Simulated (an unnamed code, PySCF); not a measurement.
# Timings for C2H7GeNO: r²SCAN and more

C2H7GeNO (SMILES CN[C](=O)[GeH3]) has 12 atoms, and is taken here as neutral and with spin multiplicity 1. An NMR calculation at the PBE0/pcSseg-1 level (144 basis functions) finished in PySCF, on 1 thread of an Arm Neoverse V1.

Neighbour distances include: Ge–C 2.00 Å, C–O 1.21 Å, C–N 1.34 to 1.45 Å, Ge–H 1.49 to 1.51 Å. Single points, computed with the unnamed code. Each one ran with 2 threads of an Intel Xeon at 2.7 GHz.

| Method | Basis | Energy (hartree) | Wall time | Notes |
| --- | --- | --- | --- | --- |
| r²SCAN-D4 | def2-SVP (123 functions) | −2286.85850 | 1.9 s | no search from other starts |
| HF | STO-3G (45 functions) | −2258.20738 | 0.32 s |  |

No ratio is drawn from the two times, since the runs differ in settings.

Another geometry was used too. Neighbour distances include: Ge–C 2.00 Å, C–O 1.21 Å, C–N 1.34 to 1.44 Å, Ge–H 1.49 to 1.51 Å. NMR calculation with field gradients, computed with PySCF 2.14.0 (with in-house routines). Settings: pcSseg-1 (144 functions); density fitting; PBE0. Result: mean C shielding 87.4 ppm, mean H shielding 28.10 ppm, HOMO–LUMO gap 7.11 eV.

The r²SCAN-D4/def2-SVP run was launched with `dft run input.yaml --threads 2 --pin off --max-ram 4350MiB --events-out events.jsonl --progress --plain --runs-dir runs`.

Each time is the wall time of a single run on a host shared with other jobs, which makes it rough. The unnamed code was a development build of December 2026, and later builds may differ in speed. Unless noted, its times include a search for a lower state from other starts. Results belong to these settings; their convergence is not shown here.
